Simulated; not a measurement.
# C7H18Sn at 3 levels of theory: results, times and hardware

C7H18Sn has 26 atoms, and is taken here with a charge of −1 and with spin multiplicity 2. A run at the B3LYP-D4/def2-TZVP level (375 basis functions) needed 11 s, on one NVIDIA H100 GPU and 2 threads of an AMD EPYC 7R13 (Zen 3), building on an earlier run. Every run below took under a minute.

Neighbour distances: Sn–C 2.18 to 2.22 Å, C–C 1.53 Å, C–H 1.11 to 1.12 Å. Single points, run with an electronic-structure code. Settings: def2-TZVP (375 functions); unrestricted; no search from other starts; core potential. Each one ran with one NVIDIA H100 GPU and 2 threads of an AMD EPYC 7R13 (Zen 3).
- PBE-D4 (started from an earlier run): 9.5 s; energy −491.54917 hartree
- B3LYP-D4 (started from an earlier run): 11 s; energy −492.06094 hartree
- PBE0-D4: 19 s; energy −491.60196 hartree

No ratio to PBE-D4 is drawn for B3LYP-D4 or PBE0-D4, because of different settings or a start from an earlier run. The highest filled level lies above zero in at least one run, where the extra charge is then held only by the finite basis.

The B3LYP-D4 run was launched with `dft run in.yaml --threads 2 --pin off --events-out ev --progress --plain --max-ram 32768MiB --backend cuda --devices 0, --max-vram 18GiB`.

Each time is the wall time of a single run on a shared host, where other jobs can slow it. Other jobs may have used the GPU too. The program was a development build of December 2026, and later builds may differ in speed. Results belong to these settings; their convergence is not shown here.
